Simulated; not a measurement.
C2H8KNSn: results and run times by method

C2H8KNSn has 13 atoms, and is taken here as neutral and with spin multiplicity 1. A run at the r²SCAN-D4/def2-SVP level (132 basis functions) took 3.0 s, on 2 threads of an Arm Neoverse V2.

Neighbour distances include: K–Sn 3.25 Å, Sn–N 2.22 Å, Sn–C 2.27 Å, K–N 2.51 Å. Single points, computed with an electronic-structure code. Each one ran with 2 threads of an Arm Neoverse V2.

Method     Basis                     Energy (hartree)  Wall time  Notes
r²SCAN-D4  def2-SVP (132 functions)  −949.80215        3.0 s      no search from other starts; core potential
HF         STO-3G (63 functions)     −6689.59229       0.67 s

No cost ratio is given, since the runs differ in settings.

The r²SCAN-D4/def2-SVP run was launched with:
    dft run input.yaml --threads 2 --pin off --max-ram 4350MiB --events-out events.jsonl --progress --plain --runs-dir runs

Times are wall-clock times, each measured once on a host shared with other jobs, which makes it rough. The times of the program are those of a development build of December 2026. Unless noted, its times include a search for a lower state from other starts. The results hold for the settings shown, and need not be converged.
